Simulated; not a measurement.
How long does r²SCAN take for C3H9BN2?

C3H9BN2 (SMILES CC=NBNC) has 15 atoms, and is taken here as neutral and with spin multiplicity 1. A run at the r²SCAN-D4/def2-SVP level (129 basis functions) finished in 2.4 s, on 2 threads of an Intel Xeon at 2.7 GHz. Every run below took under ten seconds.

Neighbour distances include: C–N 1.24 to 1.44 Å, C–C 1.50 Å, B–N 1.39 to 1.40 Å, N–H 1.01 Å. Single points, run with an electronic-structure code. Each run used 2 threads of an Intel Xeon at 2.7 GHz.

Method     Basis                     Energy (hartree)  Wall time  Notes
r²SCAN-D4  def2-SVP (129 functions)  −253.78834        2.4 s      no search from other starts
HF         STO-3G (39 functions)     −249.34992        0.33 s

No ratio is drawn from the two times, since the runs differ in settings.

The r²SCAN-D4/def2-SVP run was launched with:
    dft run input.yaml --threads 2 --pin off --max-ram 4350MiB --events-out events.jsonl --progress --plain --runs-dir runs

Times are wall-clock times, each measured once on a shared host, where other jobs can slow it. The program was a development build of December 2026, and later builds may differ in speed. Unless noted, its times include a search for a lower state from other starts. The results hold for the settings shown, and need not be converged.
